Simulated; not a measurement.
# The cost of calculations on Cd4SeS3

The system is a crystal of composition Cd4SeS3. A run at the r²SCAN level (16 atoms, 6×6×4 k mesh) needed 97 s, on 1 thread of an Intel Xeon 6975P-C (Granite Rapids). Every run below took under five minutes.

Cell: 16 atoms, space group P6_3mc, edges of 8.483, 8.483 and 6.911 Å, angles of 90°, 90° and 120°, 26.92 Å³ per atom. Single points, computed with an electronic-structure code. Settings: a 6×6×4 k mesh; no spin polarisation. Each run used 1 thread of an Intel Xeon 6975P-C (Granite Rapids).

| Method | Basis | Gap (eV) | Pressure (GPa) | Largest force (eV/Å) | Wall time | Notes |
| --- | --- | --- | --- | --- | --- | --- |
| PBE | PAW, 420 eV | 0.95 | – | – | 3.3 min | started from an earlier run; also bands on a path |
| r²SCAN | PAW, 500 eV | 1.41 | −1.4 | 0.011 | 97 s | also forces and stress |

No cost ratio is given, since the runs differ in settings.

The r²SCAN run was launched with `dft run input.yaml --threads 1 --pin off --max-ram 2560MiB --backend cpu --events-out ev --progress --plain --runs-dir out`.

Each time is the wall time of a single run on a host shared with other jobs, which makes it rough. The times of the program are those of a development build of December 2026. Gaps are read on the k mesh, which can miss the band edges. The results hold for the settings shown, and need not be converged.
